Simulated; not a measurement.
# The cost of calculations on GeH4O4

GeH4O4 has 9 atoms, and is taken here with a charge of −1 and with spin multiplicity 2. A run at the PBE0-D4/def2-TZVPD level (250 basis functions) finished in 11 s, on 4 threads of an Arm Neoverse V2, building on an earlier run. Every run below took under a minute.

Neighbour distances: Ge–O 1.78 to 1.84 Å, O–O 1.48 Å, Ge–H 1.54 Å, O–H 0.98 Å. Single points, run with an electronic-structure code. Settings: def2-TZVPD (250 functions); unrestricted; no search from other starts; started from an earlier run. Each one ran with 4 threads of an Arm Neoverse V2.

| Method | Energy (hartree) | Wall time |
| --- | --- | --- |
| PBE-D4 | −2379.79772 | 6.0 s |
| r²SCAN-D4 | −2380.25508 | 13 s |
| PBE0-D4 | −2379.82243 | 11 s |

No ratio to PBE-D4 is drawn for r²SCAN-D4 or PBE0-D4, because of a start from an earlier run. The highest filled level lies above zero in at least one run, where the extra charge is then held only by the finite basis.

The PBE0-D4 run was launched with `dft run in.yaml --threads 4 --pin off --events-out ev --progress --plain --max-ram 3916MiB`.

Times are wall-clock times, each measured once on a host shared with other jobs, which makes it rough. The program was a development build of December 2026, and later builds may differ in speed. The results hold for the settings shown, and need not be converged.
